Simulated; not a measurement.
# Hf32H2O62 at 2 levels of theory: results, times and hardware

The system is a supercell of composition Hf32H2O62 with a charge of +2 per cell. A run at the HSE06 level (96 atoms, 1×1×1 shifted k mesh) took 50 s, on one NVIDIA GB200 GPU and 8 threads of an Arm Neoverse V2.

Cell: 96 atoms, edges of 10.457, 10.035 and 10.083 Å, angles of 90°, 11.02 Å³ per atom. Single point with forces, populations and analysis of states, computed with an electronic-structure code. Settings: plane waves to 420 eV with PAW; a 1×1×1 shifted k mesh; no spin polarisation; symmetry off. HSE06 took 50 s on one NVIDIA GB200 GPU and 8 threads of an Arm Neoverse V2. Result: gap 5.81 eV, largest force 0.166 eV/Å.

Starting cell: 96 atoms, edges of 10.457, 10.035 and 10.083 Å, angles of 90°, 11.02 Å³ per atom. Its atoms' positions may differ from those above. Relaxation of the atoms, run with an electronic-structure code. Further output: populations. Settings: plane waves to 420 eV with PAW; a 1×1×1 shifted k mesh; no spin polarisation; symmetry off. PBEsol took 8.7 s on one NVIDIA GB200 GPU and 8 threads of an Arm Neoverse V2. Result: gap 4.18 eV.

The HSE06 run was launched with `dft run in.yaml --threads 8 --pin off --max-ram 118750MiB --runs-dir r --events-out ev --progress --plain --backend cuda --devices 0, --max-vram 170GiB`.

Times are wall-clock times, each measured once on a shared host, where other jobs can slow it. Other jobs may have used the GPU too. The times of the program are those of a development build of December 2026. Gaps lie between the cell's highest filled and lowest empty level on the k mesh. The results hold for the settings shown, and need not be converged.
